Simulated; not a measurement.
BeB32P32 at 2 levels of theory: results, times and hardware

The system is a supercell of composition BeB32P32 with a charge of +1 per cell. A run at the HSE06 level (65 atoms, 1×1×1 shifted k mesh) needed 45 s, on one NVIDIA H100 GPU and 2 threads of an AMD EPYC 7R13 (Zen 3).

Cell: 65 atoms, edges of 9.040 Å, angles of 90°, 11.37 Å³ per atom. Single points with forces, populations and analysis of states, run with an electronic-structure code. Settings: a 1×1×1 shifted k mesh; spin-polarised; symmetry off. Hardware for each run: one NVIDIA H100 GPU and 2 threads of an AMD EPYC 7R13 (Zen 3).

Method  Basis        Gap (eV)  Largest force (eV/Å)  Net moment (μB)  Wall time
r²SCAN  PAW, 500 eV  0.20      0.066                 1.00             12 s
HSE06   PAW, 420 eV  –         0.072                 –                45 s

No cost ratio is given, since the runs differ in settings. At one k point in this cell, the results of HSE06 may be off.

The HSE06 run was launched with:
    dft run in.yaml --threads 2 --pin off --max-ram 30400MiB --runs-dir r --events-out ev --progress --plain --backend cuda --devices 0, --max-vram 18GiB

Times are wall-clock times, each measured once on a host shared with other jobs, which makes it rough. Other jobs may have used the GPU too. The program was a development build of December 2026, and later builds may differ in speed. With spin, its times can include a search for a lower state. Gaps lie between the cell's highest filled and lowest empty level on the k mesh. Results belong to these settings; their convergence is not shown here.
